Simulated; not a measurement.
# C2H8BeGe: results and run times by method

C2H8BeGe has 12 atoms, and is taken here as neutral and with spin multiplicity 1. A run at the CCSD(T)/def2-SVP level (109 basis functions) finished in 14 s, on 2 threads of an Arm Neoverse V1.

Neighbour distances include: Be–Ge 2.20 Å, C–C 1.55 Å, Be–C 1.70 Å, Ge–H 1.69 Å. Single points, computed with an electronic-structure code. Hardware for each run: 2 threads of an Arm Neoverse V1.

| Method | Basis | Energy (hartree) | Correlation energy (hartree) | Wall time | Notes |
| --- | --- | --- | --- | --- | --- |
| MP2 | def2-TZVPP (241 functions) | −2171.10411 | −0.70346 | 5.7 s | 11 frozen orbitals |
| CCSD(T) | def2-SVP (109 functions) | −2170.66795 | −0.63769 | 14 s | 11 frozen orbitals |

No ratio is drawn from the two times, since the runs differ in settings.

The CCSD(T)/def2-SVP run was launched with `dft run input.yaml --threads 2 --pin off --max-ram 4350MiB --events-out events.jsonl --progress --plain --runs-dir runs`.

Each time is the wall time of a single run on a host shared with other jobs, which makes it rough. The program was a development build of December 2026, and later builds may differ in speed. Unless noted, its times include a search for a lower state from other starts. Results belong to these settings; their convergence is not shown here.
